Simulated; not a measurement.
# Timings for Si2NH4: PBE, CCSD(T) and more

Si2NH4 has 7 atoms, and is taken here as neutral and with spin multiplicity 2. A run at the CCSD(T)/def2-TZVPP level (171 basis functions) needed 2.0 min, on 2 threads of an Arm Neoverse V1.

Neighbour distances: Si–Si 2.28 Å, Si–N 1.67 Å, Si–H 1.49 to 1.73 Å, N–H 1.02 Å. Single points, run with an electronic-structure code. Settings: def2-TZVPP (171 functions); unrestricted. Hardware for each run: 2 threads of an Arm Neoverse V1.

| Method | Energy (hartree) | Correlation energy (hartree) | Wall time | Notes |
| --- | --- | --- | --- | --- |
| PBE-D4 | −635.71448 | – | 4.2 s |  |
| r²SCAN-D4 | −635.98846 | – | 11 s |  |
| B3LYP-D4 | −636.12303 | – | 7.0 s |  |
| PBE0-D4 | −635.76342 | – | 7.0 s |  |
| ωB97M-V | −635.99652 | – | 20 s |  |
| CCSD(T) | −635.05864 | −0.48406 | 2.0 min | 11 frozen orbitals |

No ratio to PBE-D4 is drawn for the higher levels, because of different settings or searches for a lower state.

The CCSD(T) run was launched with `dft run in.yaml --threads 2 --pin off --events-out ev --progress --plain --max-ram 4352MiB`.

Times are wall-clock times, each measured once on a host shared with other jobs, which makes it rough. The times of the program are those of a development build of December 2026. Unless noted, its times include a search for a lower state from other starts. Results belong to these settings; their convergence is not shown here.
